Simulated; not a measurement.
What PBE and HSE06 cost for Zn32S31

The system is a supercell of composition Zn32S31. A run at the HSE06 level (63 atoms, 1×1×1 shifted k mesh) needed 21 s, on one NVIDIA GB200 GPU and 8 threads of an Arm Neoverse V2. Every run below took under five minutes.

Cell: 63 atoms, edges of 10.713 Å, angles of 90°, 19.51 Å³ per atom. Single points with forces, populations and analysis of states, computed with an electronic-structure code. Settings: a 1×1×1 shifted k mesh; no spin polarisation; symmetry off.

Method  Basis        Gap (eV)  Largest force (eV/Å)  Wall time  Hardware
LDA     PAW, 420 eV  2.35      0.139                 6.2 s      1 × NVIDIA H100 + 2 threads, AMD EPYC 7R13 (Zen 3)
PBE     PAW, 420 eV  2.48      0.138                 6.0 s      1 × NVIDIA H100 + 2 threads, AMD EPYC 7R13 (Zen 3)
r²SCAN  PAW, 500 eV  2.85      0.048                 11 s       1 × NVIDIA H100 + 2 threads, AMD EPYC 7R13 (Zen 3)
HSE06   PAW, 420 eV  3.35      0.051                 21 s       1 × NVIDIA GB200 + 8 threads, Arm Neoverse V2
PBE0    PAW, 420 eV  4.05      0.051                 62 s       1 × NVIDIA H100 + 2 threads, AMD EPYC 7R13 (Zen 3)

No ratio to PBE is drawn for r²SCAN, HSE06 or PBE0, because of different hardware or settings or a GPU on a shared host. From PBE to HSE06 the gap goes from 2.48 to 3.35 eV.

Starting cell: 63 atoms, edges of 10.713 Å, angles of 90°, 19.51 Å³ per atom. Its atoms' positions may differ from those above. Relaxation of the atoms, computed with an electronic-structure code. Further output: populations and analysis of states. Settings: plane waves to 420 eV with PAW; a 1×1×1 shifted k mesh; no spin polarisation; symmetry off. HSE06 took 38 s on one NVIDIA GB300 GPU and 8 threads of an Arm Neoverse V2. Result: gap 3.38 eV.

The HSE06 (single point) run was launched with:
    dft run in.yaml --threads 8 --pin off --max-ram 118750MiB --runs-dir r --events-out ev --progress --plain --backend cuda --devices 0, --max-vram 170GiB

Each time is the wall time of a single run on a host shared with other jobs, which makes it rough. Other jobs may have used the GPU too. The program was a development build of December 2026, and later builds may differ in speed. Gaps lie between the cell's highest filled and lowest empty level on the k mesh. Results belong to these settings; their convergence is not shown here.
